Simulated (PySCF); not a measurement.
# What PBE and B3LYP cost for C15H15NO3

C15H15NO3 (SMILES CC1(C)CCC2=C(O1)C(=NO)c1ccccc1C2=O) has 34 atoms, and is taken here as neutral and with spin multiplicity 1. An NMR calculation at the B3LYP/pcSseg-1 level (398 basis functions) took 7.4 min in PySCF, on 1 thread of an AMD EPYC 9R14 (Zen 4). Every run below took under ten minutes.

Neighbour distances include: N–O 1.38 Å, C–O 1.22 to 1.43 Å, C–N 1.28 Å, C–C 1.36 to 1.53 Å. NMR calculations, computed with PySCF 2.14.0 (with in-house routines). Settings: pcSseg-1 (398 functions); density fitting. Each one ran with 1 thread of an AMD EPYC 9R14 (Zen 4).
- PBE: 9.3 min; mean C shielding 76.7 ppm, mean H shielding 27.70 ppm, HOMO–LUMO gap 2.47 eV
- B3LYP: 7.4 min; mean C shielding 73.6 ppm, mean H shielding 27.90 ppm, HOMO–LUMO gap 4.01 eV
- PBE0 (also fields on a grid): 9.8 min; mean C shielding 79.7 ppm, mean H shielding 27.75 ppm, HOMO–LUMO gap 4.36 eV

No ratio to PBE is drawn for B3LYP or PBE0, because of different settings or possibly different loads on the hosts. A busy host probably lengthened the runs of PBE, B3LYP and PBE0.

Times are wall-clock times, each measured once on a shared host, where other jobs can slow it. Results belong to these settings; their convergence is not shown here.
